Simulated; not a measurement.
# C3H9NO2Si2 at 3 levels of theory: results, times and hardware

C3H9NO2Si2 (SMILES CN1C=CO[SiH]1[SiH2]O) has 17 atoms, and is taken here as neutral and with spin multiplicity 1. A run at the CCSD(T)/def2-SVP level (165 basis functions) needed 58 s, on 4 threads of an Arm Neoverse V1.

Neighbour distances include: Si–Si 2.36 Å, Si–O 1.70 to 1.71 Å, Si–N 1.77 Å, C–O 1.39 Å. Single points, computed with an electronic-structure code. Each run used 4 threads of an Arm Neoverse V1.

| Method | Basis | Energy (hartree) | Correlation energy (hartree) | Wall time | Notes |
| --- | --- | --- | --- | --- | --- |
| MP2 | def2-TZVPP (396 functions) | −902.50810 | −1.40838 | 17 s | 16 frozen orbitals |
| CCSD(T) | def2-SVP (165 functions) | −901.73836 | −1.23360 | 58 s | 16 frozen orbitals |

No cost ratio is given, since the runs differ in settings.

Another geometry was used too. Neighbour distances include: Si–Si 2.29 Å, Si–O 1.63 to 1.65 Å, Si–N 1.74 Å, C–O 1.38 Å. Single point, run with an electronic-structure code. Settings: def2-SVP (165 functions); no search from other starts. r²SCAN-D4 took 2.6 s on 4 threads of an Arm Neoverse V1. Result: energy −903.30702 hartree.

The CCSD(T)/def2-SVP run was launched with `dft run input.yaml --threads 4 --pin off --max-ram 7830MiB --events-out events.jsonl --progress --plain --runs-dir runs`.

Times are wall-clock times, each measured once on a host shared with other jobs, which makes it rough. The program was a development build of December 2026, and later builds may differ in speed. Unless noted, its times include a search for a lower state from other starts. Results belong to these settings; their convergence is not shown here.
